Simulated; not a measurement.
# How long does r²SCAN take for C3H6FGaO?

C3H6FGaO has 12 atoms, and is taken here as neutral and with spin multiplicity 1. A run at the r²SCAN-D4/def2-SVP level (132 basis functions) finished in 5.7 s, on 2 threads of an AMD EPYC (Zen 3). Every run below took under ten seconds.

Neighbour distances include: Ga–F 1.77 Å, Ga–O 2.19 Å, Ga–C 2.03 to 2.45 Å, C–O 1.24 Å. Single points, computed with an electronic-structure code. Hardware for each run: 2 threads of an AMD EPYC (Zen 3).

| Method | Basis | Energy (hartree) | HOMO–LUMO gap (eV) | Wall time | Notes |
| --- | --- | --- | --- | --- | --- |
| r²SCAN-D4 | def2-SVP (132 functions) | −2217.26773 | 4.41 | 5.7 s | no search from other starts |
| HF | STO-3G (49 functions) | −2188.43815 | – | 1.1 s |  |

No cost ratio is given, since the runs differ in settings.

The r²SCAN-D4/def2-SVP run was launched with `dft run input.yaml --threads 2 --pin off --max-ram 5220MiB --events-out events.jsonl --progress --plain --runs-dir runs`.

Times are wall-clock times, each measured once on a host shared with other jobs, which makes it rough. The times of the program are those of a development build of December 2026. Unless noted, its times include a search for a lower state from other starts. The results hold for the settings shown, and need not be converged.
